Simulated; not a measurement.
# Timings for C5B5: BLYP, CCSD(T) and more

C5B5 has 10 atoms, and is taken here with a charge of −1 and with spin multiplicity 1. A run at the CCSD(T)/def2-SVPD level (200 basis functions) took 29 s, on 4 threads of an Intel Xeon 6975P-C (Granite Rapids), building on an earlier run.

Neighbour distances: C–C 1.23 Å, B–C 1.35 to 1.49 Å, B–B 1.63 to 2.00 Å. Single points, run with an electronic-structure code. Settings: no search from other starts; started from an earlier run. Each run used 4 threads of an Intel Xeon 6975P-C (Granite Rapids).

| Method | Basis | Energy (hartree) | Correlation energy (hartree) | HOMO–LUMO gap (eV) | Wall time | Notes |
| --- | --- | --- | --- | --- | --- | --- |
| BLYP-D4 | def2-TZVPD (370 functions) | −314.65310 | – | 1.55 | 3.4 s |  |
| revPBE-D4 | def2-TZVPD (370 functions) | −314.68508 | – | 1.60 | 3.2 s |  |
| r²SCAN-D4 | def2-TZVPD (370 functions) | −314.53067 | – | 1.79 | 4.4 s |  |
| PBE0-D4 | def2-TZVPD (370 functions) | −314.30602 | – | 3.13 | 8.0 s |  |
| B2PLYP | def2-TZVPD (370 functions) | −314.43806 | – | – | 13 s | 10 frozen orbitals |
| MP2 | def2-TZVPD (370 functions) | −313.85610 | −1.21808 | – | 13 s | 10 frozen orbitals |
| CCSD(T) | def2-SVPD (200 functions) | −313.45206 | −1.14752 | – | 29 s | 10 frozen orbitals |

No ratio to BLYP-D4/def2-TZVPD is drawn for the higher levels, because of different settings or a start from an earlier run.

The CCSD(T)/def2-SVPD run was launched with `dft run in.yaml --threads 4 --pin off --events-out ev --progress --plain --max-ram 4787MiB`.

Times are wall-clock times, each measured once on a host shared with other jobs, which makes it rough. The times of the program are those of a development build of December 2026. Results belong to these settings; their convergence is not shown here.
